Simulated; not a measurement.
# How long does r²SCAN take for LaSi15O32?

The system is a supercell of composition LaSi15O32 with a charge of +1 per cell. A run at the r²SCAN level (48 atoms, 1×1×1 k mesh) took 20 s, on 8 threads of an Arm Neoverse V2. Every run below took under a minute.

Cell: 48 atoms, edges of 10.098 Å, angles of 119.6°, 119.6° and 90.7°, 15.27 Å³ per atom. Single points with forces, run with an electronic-structure code. Settings: a 1×1×1 k mesh; spin-polarised; total moment held. Each one ran with 8 threads of an Arm Neoverse V2.

| Method | Basis | Gap (eV) | Largest force (eV/Å) | Net moment (μB) | Wall time | Notes |
| --- | --- | --- | --- | --- | --- | --- |
| PBE | PAW (an earlier set), 420 eV | 0.13 | 0.018 | 2.00 | 2.7 s | started from an earlier run |
| r²SCAN | PAW (an earlier set), 500 eV | 0.23 | 0.406 | 2.00 | 20 s |  |

No cost ratio is given, since the runs differ in settings.

The r²SCAN run was launched with `dft run input.yaml --threads 8 --pin off --max-ram 18841MiB --backend cpu --events-out ev --progress --plain --runs-dir out`.

Times are wall-clock times, each measured once on a shared host, where other jobs can slow it. The program was a development build of December 2026, and later builds may differ in speed. With spin, its times can include a search for a lower state. Gaps lie between the cell's highest filled and lowest empty level on the k mesh. The 1×1×1 mesh is coarse, and a denser one would cost more. Results belong to these settings; their convergence is not shown here.
